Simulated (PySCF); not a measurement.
Timings for DyP2H6: BLYP, TPSSh and more

DyP2H6 has 9 atoms, and is taken here with a charge of +3 and with spin multiplicity 1. A run at the TPSSh level (99 basis functions) finished in 13 s in PySCF, on 2 threads of an Arm Neoverse V1, building on an earlier run. Every run below took under a minute.

Neighbour distances: Dy–P 2.93 Å, P–H 1.43 to 1.44 Å. Single points with forces, computed with PySCF 2.14.0. Settings: Dy lcecp-1-SVP with ECP55, P def2-SVP, H def2-SVP (99 functions); density fitting; 9 f electrons in the core, outside the multiplicity; started from an earlier run. Each run used 2 threads of an Arm Neoverse V1.

Method  Energy (hartree)  HOMO–LUMO gap (eV)  Wall time
BLYP    −721.90140        2.90                10 s
TPSS    −722.01655        3.37                18 s
r²SCAN  −721.90844        3.69                16 s
TPSSh   −721.99961        4.15                13 s

No ratio to BLYP is drawn for TPSS, r²SCAN or TPSSh, because of a start from an earlier run.

The TPSSh run was launched with:
    OMP_NUM_THREADS=2 python run.py

Each time is the wall time of a single run on a host shared with other jobs, which makes it rough. Results belong to these settings; their convergence is not shown here.
